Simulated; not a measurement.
What LDA and CCSD(T) cost for CH6FGeNSi

CH6FGeNSi (SMILES N[Si]1(F)[CH2][GeH2]1) has 11 atoms, and is taken here as neutral and with spin multiplicity 1. A run at the CCSD(T)/def2-TZVPP level (267 basis functions) needed 6.0 min, on 4 threads of an Arm Neoverse V1. Every run below took under ten minutes.

Neighbour distances include: Ge–Si 2.28 Å, Ge–C 2.06 Å, Si–F 1.60 Å, Si–N 1.69 Å. Single points, computed with an electronic-structure code. Each one ran with 4 threads of an Arm Neoverse V1.

Method     Basis                       Energy (hartree)  Correlation energy (hartree)  HOMO–LUMO gap (eV)  Dipole (D)  Wall time  Notes
LDA        def2-TZVPP (267 functions)  −2557.18543       –                             4.53                –           1.9 s
revPBE-D4  def2-TZVPP (267 functions)  −2562.70531       –                             4.63                –           2.9 s
B97M-V     def2-TZVPP (267 functions)  −2562.46649       –                             5.03                –           12 s
r²SCAN-D4  def2-TZVPP (267 functions)  −2562.84274       –                             5.14                2.01        6.5 s      also forces
HF         cc-pVTZ-DK (251 functions)  −2582.15947       –                             –                   –           2.4 s
BHLYP-D4   def2-TZVPP (267 functions)  −2562.86384       –                             8.19                –           5.0 s
HSE06-D4   def2-TZVPP (267 functions)  −2562.36904       –                             5.70                –           5.0 s
PBE0-D4    def2-TZVPP (267 functions)  −2562.38498       –                             6.46                –           4.6 s
B2PLYP     def2-TZVPP (267 functions)  −2562.34504       –                             –                   –           8.0 s      17 frozen orbitals
MP2        def2-QZVPP (510 functions)  −2561.09725       −1.33299                      –                   –           35 s       17 frozen orbitals
RPA@PBE    def2-TZVPP (267 functions)  −2561.22990       −1.60215                      –                   –           9.5 s      17 frozen orbitals
CCSD(T)    def2-TZVPP (267 functions)  −2560.78176       −1.07785                      –                   –           6.0 min    17 frozen orbitals

At the same numerical settings on the same kind of machine, B2PLYP/def2-TZVPP took about 4.3 times as long as LDA/def2-TZVPP, RPA@PBE/def2-TZVPP about 5.1 times and CCSD(T)/def2-TZVPP about 190 times. No ratio to LDA/def2-TZVPP is drawn for r²SCAN-D4/def2-TZVPP or MP2/def2-QZVPP, since the runs differ in settings.

The CCSD(T)/def2-TZVPP run was launched with:
    dft run in.yaml --threads 4 --pin off --events-out ev --progress --plain --max-ram 10444MiB

Times are wall-clock times, each measured once on a host shared with other jobs, which makes it rough. The times of the program are those of a development build of December 2026. Unless noted, its times include a search for a lower state from other starts. Results belong to these settings; their convergence is not shown here.
